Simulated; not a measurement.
# SnO2: results and run times by method

SnO2 has 3 atoms, and is taken here with a charge of −1 and with spin multiplicity 2. A run at the CCSD(T)/def2-TZVPPD level (136 basis functions) needed 13 s, on 4 threads of an Intel Xeon Platinum 8375C (Ice Lake), building on an earlier run. Every run below took under a minute.

Neighbour distances: Sn–O 2.06 Å, O–O 1.51 Å. Single points, run with an electronic-structure code. Settings: unrestricted; no search from other starts; core potential; started from an earlier run. Each one ran with 4 threads of an Intel Xeon Platinum 8375C (Ice Lake).

| Method | Basis | Energy (hartree) | Correlation energy (hartree) | Wall time | Notes |
| --- | --- | --- | --- | --- | --- |
| PBE-D4 | def2-TZVPD (136 functions) | −364.63489 | – | 1.1 s | also forces |
| r²SCAN-D4 | def2-TZVPD (136 functions) | −364.78483 | – | 1.9 s |  |
| HF | def2-TZVPD (136 functions) | −363.05382 | – | 1.3 s |  |
| PBE0-D4 | def2-TZVPD (136 functions) | −364.61585 | – | 1.3 s |  |
| PBE-QIDH | def2-TZVPD (136 functions) | −364.38830 | – | 2.4 s | 6 frozen orbitals |
| CCSD(T) | def2-TZVPPD (136 functions) | −363.87609 | −0.82226 | 13 s | 6 frozen orbitals |

No ratio to PBE-D4/def2-TZVPD is drawn for the higher levels, since the runs differ in settings. The highest filled level lies above zero in at least one run, where the extra charge is then held only by the finite basis.

The CCSD(T)/def2-TZVPPD run was launched with `dft run in.yaml --threads 4 --pin off --events-out ev --progress --plain --max-ram 3916MiB`.

Times are wall-clock times, each measured once on a shared host, where other jobs can slow it. The program was a development build of December 2026, and later builds may differ in speed. The results hold for the settings shown, and need not be converged.
